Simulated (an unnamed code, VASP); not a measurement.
# Mg4S4: results and run times by method

The system is a slab of composition Mg4S4. A relaxation of the atoms at the r²SCAN level (8 atoms, 7×7×1 k mesh) took 26 min in VASP, with 2 MPI ranks on an Intel Xeon Platinum 8488C (Sapphire Rapids).

Starting cell: 8 atoms, edges of 3.673, 3.673 and 21.792 Å, angles of 90°. Relaxation of the atoms, computed with VASP 6.6.1. Settings: plane waves to 520 eV with PAW (Mg, S); a 7×7×1 k mesh; no spin polarisation. r²SCAN took 26 min with 2 MPI ranks on an Intel Xeon Platinum 8488C (Sapphire Rapids). Result: gap 3.75 eV.

Another structure of this composition, at the start: 8 atoms, edges of 3.996, 5.652 and 19.994 Å, angles of 90°. Relaxation of the atoms, run with the unnamed code. Further output: fields on a grid. Settings: plane waves to 420 eV with PAW (an earlier set); an 8×6×1 k mesh; no spin polarisation; PBEsol on 4 threads of an Arm Neoverse V2. Result: gap 3.27 eV.

The r²SCAN run was launched with `mpirun -np 2 vasp_std > vasp.out`.

Times are wall-clock times, each measured once on a shared host, where other jobs can slow it. The unnamed code was a development build of December 2026. Gaps lie between the cell's highest filled and lowest empty level on the k mesh. Results belong to these settings; their convergence is not shown here.
